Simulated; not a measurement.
# How long does r²SCAN take for CH5MgSi?

CH5MgSi (SMILES C[Si][MgH2-]) has 8 atoms, and is taken here with a charge of −1 and with spin multiplicity 3, which need not be its ground state. A run at the r²SCAN-D4/def2-SVPD level (105 basis functions) needed 3.3 s, on 2 threads of an Arm Neoverse V1.

Neighbour distances: Mg–Si 2.53 Å, Si–C 1.95 Å, Mg–H 1.80 to 1.82 Å, C–H 1.09 Å. Single points, computed with an electronic-structure code. Settings: unrestricted. Each run used 2 threads of an Arm Neoverse V1.
- r²SCAN-D4 (def2-SVPD, 105 functions; no search from other starts): 3.3 s; energy −530.36257 hartree
- HF (STO-3G, 28 functions): 0.12 s; energy −522.73194 hartree

No cost ratio is given, since the runs differ in settings.

The r²SCAN-D4/def2-SVPD run was launched with `dft run input.yaml --threads 2 --pin off --max-ram 4350MiB --events-out events.jsonl --progress --plain --runs-dir runs`.

Each time is the wall time of a single run on a shared host, where other jobs can slow it. The program was a development build of December 2026, and later builds may differ in speed. Unless noted, its times include a search for a lower state from other starts. Results belong to these settings; their convergence is not shown here.
